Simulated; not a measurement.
PH2O: results and run times by method

PH2O has 4 atoms, and is taken here with a charge of +1 and with spin multiplicity 1. A run at the CCSDT(Q)/cc-pVDZ level (42 basis functions) needed 12 s, on 1 thread of an Intel Xeon at 2.5 GHz.

Neighbour distances: P–O 1.49 Å, P–H 1.40 Å. Single points, computed with an electronic-structure code. Each one ran with 1 thread of an Intel Xeon at 2.5 GHz.

Method    Basis                      Energy (hartree)  Correlation energy (hartree)  Wall time  Notes
PBE       cc-pVDZ (42 functions)     −417.16343        –                             1.9 s      unrestricted
revPBE    cc-pVDZ (42 functions)     −417.31799        –                             1.9 s      unrestricted
B97M-V    cc-pVDZ (42 functions)     −417.28272        –                             6.0 s      unrestricted
r²SCAN    cc-pVDZ (42 functions)     −417.33263        –                             4.5 s      unrestricted; also forces
HF        cc-pVDZ (42 functions)     −416.40377        –                             5.5 s      unrestricted
B3LYP     cc-pVDZ (42 functions)     −417.41412        –                             2.3 s      unrestricted
PBE0      cc-pVDZ (42 functions)     −417.18311        –                             3.6 s      unrestricted; also forces
ωB97M-V   cc-pVDZ (42 functions)     −417.34899        –                             9.0 s      unrestricted; also forces
B2PLYP    cc-pVDZ (42 functions)     −417.20785        –                             8.1 s      6 frozen orbitals; unrestricted
MP2       def2-mTZVP (52 functions)  −416.71648        −0.27956                      4.5 s      6 frozen orbitals; unrestricted
RPA@PBE   cc-pVDZ (42 functions)     −416.87113        −0.49964                      3.1 s      6 frozen orbitals; unrestricted
CCSD(T)   cc-pVDZ (42 functions)     −416.73799        −0.33982                      6.0 s      6 frozen orbitals; also forces
CCSDT(Q)  cc-pVDZ (42 functions)     −416.74049        −0.34232                      12 s       6 frozen orbitals

No ratio to PBE/cc-pVDZ is drawn for the higher levels, because of different settings or searches for a lower state. ⟨S²⟩ of the unrestricted determinant reaches 0.41, against 0.00 for a pure spin state. CCSDT(Q)/cc-pVDZ lies 2.50 millihartree below CCSD(T)/cc-pVDZ. A busy host probably lengthened the runs of HF/cc-pVDZ and CCSD(T)/cc-pVDZ.

The CCSDT(Q)/cc-pVDZ run was launched with:
    dft run in.yaml --threads 1 --pin off --events-out ev --progress --plain --max-ram 2393MiB

Each time is the wall time of a single run on a host shared with other jobs, which makes it rough. The times of the program are those of a development build of December 2026. Unless noted, its times include a search for a lower state from other starts. Results belong to these settings; their convergence is not shown here.
